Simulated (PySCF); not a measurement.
# C5H2FNO at 2 levels of theory: results, times and hardware

C5H2FNO (SMILES N#CC1=C(F)C(=O)C1) has 10 atoms, and is taken here as neutral and with spin multiplicity 1. A run at the PBE0/def2-SVP level (122 basis functions) needed 13 s in PySCF, on 1 thread of an Intel Xeon at 2.5 GHz. Every run below took under a minute.

Neighbour distances include: C–F 1.32 Å, C–O 1.19 Å, C–N 1.15 Å, C–C 1.35 to 1.55 Å. NMR calculation, computed with PySCF 2.14.0 (with in-house routines). Settings: pcSseg-1 (146 functions); density fitting; continuum solvent, cyclohexane. ωB97X-D took 45 s on 1 thread of an Intel Xeon at 2.5 GHz. Result: mean C shielding 57.3 ppm, mean H shielding 28.64 ppm, HOMO–LUMO gap 9.01 eV.

The geometry is the same as above. Single point, run with PySCF 2.14.0 (with in-house routines). Settings: def2-SVP (122 functions); density fitting; continuum solvent, cyclohexane. PBE0 took 13 s on 1 thread of an Intel Xeon at 2.5 GHz. Result: energy −420.69726 hartree, HOMO–LUMO gap 5.33 eV, dipole 1.70 D.

Times are wall-clock times, each measured once on a shared host, where other jobs can slow it. The results hold for the settings shown, and need not be converged.
